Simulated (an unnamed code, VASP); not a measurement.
# How long does HSE06 take for Be4Zn2Te4Se2?

The system is an interface cell of composition Be4Zn2Te4Se2. A run at the HSE06 level (12 atoms, 4×4×1 k mesh) took 14 min in VASP, with 4 MPI ranks on an Intel Xeon Platinum 8375C (Ice Lake).

Cell: 12 atoms, edges of 3.983, 3.983 and 16.795 Å, angles of 90°. Single points with forces and stress, computed with VASP 6.6.1. Settings: plane waves to 520 eV with PAW (Be, Se, Te, Zn); no spin polarisation.

| Method | k mesh | Gap (eV) | Largest force (eV/Å) | Wall time | Hardware | Notes |
| --- | --- | --- | --- | --- | --- | --- |
| PBEsol | 6×6×1 | 1.73 | 0.011 | 3.2 min | 1 MPI rank, AMD EPYC (Zen 5) | also fields on a grid |
| HSE06 | 4×4×1 | 2.57 | 0.164 | 14 min | 4 MPI ranks, Intel Xeon Platinum 8375C (Ice Lake) | PRECFOCK = Fast |

No cost ratio is given, since the runs differ in hardware and settings. The time of HSE06 includes a first step with PBE, which took 44 s.

The cell is the same as above. Single point with forces, populations and analysis of states, run with the unnamed code. Settings: plane waves to 420 eV with PAW; a 4×4×1 k mesh; no spin polarisation. HSE06 result: gap 2.58 eV, largest force 0.165 eV/Å.

Each step of the HSE06 (VASP) run was launched with `mpirun -np 4 vasp_std > vasp.out`.

Times are wall-clock times, each measured once on a shared host, where other jobs can slow it. The unnamed code was a development build of December 2026. Gaps lie between the cell's highest filled and lowest empty level on the k mesh. The results hold for the settings shown, and need not be converged.
